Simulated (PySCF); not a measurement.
# Timings for CH9Ge3N: KT3 and PBE0

CH9Ge3N (SMILES [H]N=[CH][GeH]([GeH3])[GeH3]) has 14 atoms, and is taken here as neutral and with spin multiplicity 1. An NMR calculation at the PBE0/pcSseg-1 level (202 basis functions) took 64 s in PySCF, on 1 thread of an Arm Neoverse N1. Every run below took under five minutes.

Neighbour distances include: Ge–Ge 2.43 Å, Ge–C 1.98 Å, C–N 1.27 Å, Ge–H 1.54 Å. NMR calculations, computed with PySCF 2.14.0 (with in-house routines). Settings: pcSseg-1 (202 functions); density fitting. Each run used 1 thread of an Arm Neoverse N1.

| Method | Mean C shielding (ppm) | Mean H shielding (ppm) | HOMO–LUMO gap (eV) | Wall time | Notes |
| --- | --- | --- | --- | --- | --- |
| KT3 | 11.4 | 26.19 | 4.05 | 73 s |  |
| PBE0 | −8.9 | 25.91 | 6.28 | 64 s | continuum solvent, dichloromethane |

No ratio is drawn from the two times, since the runs differ in settings.

Times are wall-clock times, each measured once on a shared host, where other jobs can slow it. Results belong to these settings; their convergence is not shown here.
